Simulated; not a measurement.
# How long does CCSD(T) take for CH6FGaN?

CH6FGaN (SMILES C[NH2+][GaH][F]) has 10 atoms, and is taken here with a charge of +1 and with spin multiplicity 1. A run at the CCSD(T)/def2-SVP level (104 basis functions) finished in 8.4 s, on 2 threads of an Intel Xeon 6975P-C (Granite Rapids). Every run below took under ten seconds.

Neighbour distances include: Ga–F 1.73 Å, Ga–N 2.03 Å, C–N 1.51 Å, Ga–H 1.53 Å. Single points, computed with an electronic-structure code. Each one ran with 2 threads of an Intel Xeon 6975P-C (Granite Rapids).
- PBE0 (def2-TZVPD, 222 functions; also forces): 6.3 s; energy −2120.58499 hartree, HOMO–LUMO gap 8.50 eV
- MP2 (def2-TZVPP, 225 functions; 12 frozen orbitals): 4.5 s; energy −2119.27181 hartree, correlation energy −0.86175 hartree
- CCSD(T) (def2-SVP, 104 functions; 12 frozen orbitals): 8.4 s; energy −2118.68155 hartree, correlation energy −0.75660 hartree

No ratio to PBE0/def2-TZVPD is drawn for MP2/def2-TZVPP or CCSD(T)/def2-SVP, since the runs differ in settings.

Another geometry was used too. Neighbour distances include: Ga–F 1.72 Å, Ga–N 2.12 Å, C–N 1.49 Å, Ga–H 1.51 Å. Single point, run with an electronic-structure code. Settings: def2-SVP (104 functions); no search from other starts. r²SCAN-D4 took 0.89 s on 2 threads of an Intel Xeon 6975P-C (Granite Rapids). Result: energy −2120.45704 hartree, HOMO–LUMO gap 6.71 eV.

The CCSD(T)/def2-SVP run was launched with `dft run input.yaml --threads 2 --pin off --max-ram 4350MiB --events-out events.jsonl --progress --plain --runs-dir runs`.

Each time is the wall time of a single run on a shared host, where other jobs can slow it. The program was a development build of December 2026, and later builds may differ in speed. Unless noted, its times include a search for a lower state from other starts. The results hold for the settings shown, and need not be converged.
